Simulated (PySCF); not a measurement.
# Timings for C12H8S3: PBE, B3LYP and more

C12H8S3 (SMILES c1csc(-c2ccc(-c3cccs3)s2)c1) has 23 atoms, and is taken here as neutral and with spin multiplicity 1. An NMR calculation at the B3LYP/pcSseg-1 level (316 basis functions) needed 2.2 min in PySCF, on 1 thread of an Intel Xeon at 2.3 GHz. Every run below took under five minutes.

Neighbour distances: C–S 1.72 to 1.74 Å, C–C 1.36 to 1.43 Å, C–H 1.07 to 1.08 Å. NMR calculations, run with PySCF 2.14.0 (with in-house routines). Settings: pcSseg-1 (316 functions); density fitting. Hardware for each run: 1 thread of an Intel Xeon at 2.3 GHz.
- PBE: 2.8 min; mean C shielding 49.9 ppm, mean H shielding 24.61 ppm, HOMO–LUMO gap 2.25 eV
- B3LYP: 2.2 min; mean C shielding 45.6 ppm, mean H shielding 24.80 ppm, HOMO–LUMO gap 3.37 eV
- PBE0: 2.2 min; mean C shielding 51.5 ppm, mean H shielding 24.55 ppm, HOMO–LUMO gap 3.70 eV

On like hardware and at like settings, PBE0 took about 0.77 times as long as PBE. A ratio under one can come from fewer iterations or a quieter host.

Times are wall-clock times, each measured once on a host shared with other jobs, which makes it rough. The results hold for the settings shown, and need not be converged.
